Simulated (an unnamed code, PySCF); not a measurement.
C3H4ClF at 7 levels of theory: results, times and hardware

C3H4ClF (SMILES CC(F)=CCl) has 9 atoms, and is taken here as neutral and with spin multiplicity 1.

Neighbour distances: C–Cl 1.72 Å, C–F 1.35 Å, C–C 1.33 to 1.49 Å, C–H 1.08 to 1.09 Å. Single points with forces, run with PySCF 2.14.0. Each run used 1 thread of an Intel Xeon at 2.7 GHz.

Method  Basis                        Energy (hartree)  Correlation energy (hartree)  HOMO–LUMO gap (eV)  Dipole (D)  Wall time  Notes
BLYP    cc-pVDZ (94 functions)       −676.67547        –                             4.93                2.46        47 s
TPSS    6-31G (57 functions)         −676.70004        –                             5.28                3.06        35 s
HF      def2-SVP (94 functions)      −674.52391        –                             13.83               3.17        7.2 s
B3LYP   6-31G* (87 functions)        −676.73358        –                             6.81                2.79        47 s       Cartesian functions
PBE0    cc-pVDZ (94 functions)       −676.36803        –                             7.19                2.74        43 s
MP2     aug-cc-pVDZ (155 functions)  −675.63896        −0.76890                      –                   –           1.9 min    9 frozen orbitals

At the same numerical settings on the same kind of machine, PBE0/cc-pVDZ took about as long as BLYP/cc-pVDZ. No ratio to BLYP/cc-pVDZ is drawn for TPSS/6-31G, B3LYP/6-31G* or MP2/aug-cc-pVDZ, since the runs differ in settings.

Another geometry was used too. Neighbour distances: C–Cl 1.75 Å, C–F 1.36 Å, C–C 1.35 to 1.50 Å, C–H 1.10 to 1.11 Å. Single points, computed with the unnamed code. Hardware for each run: 2 threads of an Arm Neoverse V2.

Method   Basis                       Energy (hartree)  Correlation energy (hartree)  HOMO–LUMO gap (eV)  Dipole (D)  Notes
PBE0     def2-TZVPD (233 functions)  −676.45779        –                             7.07                2.82        also forces
MP2      def2-TZVPP (222 functions)  −675.87023        −0.92982                      –                   –           9 frozen orbitals
CCSD(T)  def2-SVP (94 functions)     −675.31579        −0.79038                      –                   –           9 frozen orbitals

No ratio to PBE0/def2-TZVPD is drawn for MP2/def2-TZVPP or CCSD(T)/def2-SVP, since the runs differ in settings.

The CCSD(T)/def2-SVP run was launched with:
    dft run input.yaml --threads 2 --pin off --max-ram 4350MiB --events-out events.jsonl --progress --plain --runs-dir runs

Times are wall-clock times, each measured once on a shared host, where other jobs can slow it. The unnamed code was a development build of December 2026. Results belong to these settings; their convergence is not shown here.
